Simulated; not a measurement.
# How long does PBE0 take for C5H8AlN?

C5H8AlN (SMILES [CH3][AlH][n]1cccc1) has 15 atoms, and is taken here as neutral and with spin multiplicity 3, which need not be its ground state. A run at the PBE0/def2-SVPD level (208 basis functions) needed 15 s, on 4 threads of an Arm Neoverse V1. Every run below took under a minute.

Neighbour distances include: Al–N 1.83 Å, Al–C 1.95 Å, C–N 1.39 Å, C–C 1.38 to 1.43 Å. Single point, computed with an electronic-structure code. Settings: def2-SVPD (208 functions); unrestricted. PBE0 took 15 s on 4 threads of an Arm Neoverse V1. Result: energy −491.75989 hartree.

Another geometry was used too. Neighbour distances include: Al–N 1.83 Å, Al–C 1.98 Å, C–N 1.37 to 1.38 Å, C–C 1.36 to 1.41 Å. Single point, computed with an electronic-structure code. Settings: def2-SVP (142 functions); unrestricted; no search from other starts. r²SCAN-D4 took 5.4 s on 4 threads of an Arm Neoverse V1. Result: energy −491.98515 hartree.

The PBE0/def2-SVPD run was launched with `dft run input.yaml --threads 4 --pin off --max-ram 7830MiB --events-out events.jsonl --progress --plain --runs-dir runs`.

Times are wall-clock times, each measured once on a host shared with other jobs, which makes it rough. The times of the program are those of a development build of December 2026. Unless noted, its times include a search for a lower state from other starts. Results belong to these settings; their convergence is not shown here.
